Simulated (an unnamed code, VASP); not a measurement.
# What r²SCAN cost for Pt2HgAs2

The system is a crystal of composition Pt2HgAs2. A relaxation of cell and atoms at the r²SCAN+rVV10 level (5 atoms, 8×8×8 k mesh) took 2.0 min in the unnamed code, on 2 threads of an Arm Neoverse V2.

Starting cell: 5 atoms, space group I4/mmm, edges of 7.312 Å, angles of 149.2°, 149.2° and 44.1°, 20.45 Å³ per atom. Relaxation of cell and atoms, computed with the unnamed code. Settings: plane waves to 500 eV with PAW; an 8×8×8 k mesh; no spin polarisation. r²SCAN+rVV10 took 2.0 min on 2 threads of an Arm Neoverse V2. Result: relaxed volume 21.34 Å³/atom, no gap.

The cell is the same as at the start above. Single point with forces, stress and fields on a grid, run with VASP 6.6.1. Settings: plane waves to 500 eV with PAW (As, Hg, Pt); a 6×6×6 k mesh; no spin polarisation; PBEsol. Result: no gap, pressure 0.1 GPa, largest force 0.024 eV/Å.

The r²SCAN+rVV10 run was launched with `dft run input.yaml --threads 2 --pin off --max-ram 2211MiB --backend cpu --events-out ev --progress --plain --runs-dir out`.

Each time is the wall time of a single run on a shared host, where other jobs can slow it. The times of the unnamed code are those of a development build of December 2026. Results belong to these settings; their convergence is not shown here.
